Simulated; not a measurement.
# GaSbHO: results and run times by method

GaSbHO has 4 atoms, and is taken here with a charge of −1 and with spin multiplicity 3, which need not be its ground state. A run at the PBE0/def2-TZVPD level (159 basis functions) needed 2.6 min, on 1 thread of an AMD EPYC (Zen 3). Every run below took under five minutes.

Neighbour distances: Ga–Sb 2.36 Å, Ga–O 1.85 Å, O–H 0.96 Å. Single point, run with an electronic-structure code. Settings: def2-TZVPD (159 functions); unrestricted; core potential. PBE0 took 2.6 min on 1 thread of an AMD EPYC (Zen 3). Result: energy −2240.67631 hartree.

Another geometry was used too. Neighbour distances: Ga–Sb 2.41 Å, Ga–O 1.76 Å, O–H 0.95 Å. Single point, run with an electronic-structure code. Settings: def2-SVPD (101 functions); unrestricted; no search from other starts; core potential. r²SCAN-D4 took 20 s on 1 thread of an AMD EPYC (Zen 3). Result: energy −2240.72372 hartree.

The highest filled level lies above zero in at least one run, where the extra charge is then held only by the finite basis.

The PBE0/def2-TZVPD run was launched with `dft run input.yaml --threads 1 --pin off --max-ram 2610MiB --events-out events.jsonl --progress --plain --runs-dir runs`.

Each time is the wall time of a single run on a shared host, where other jobs can slow it. The program was a development build of December 2026, and later builds may differ in speed. Unless noted, its times include a search for a lower state from other starts. Results belong to these settings; their convergence is not shown here.
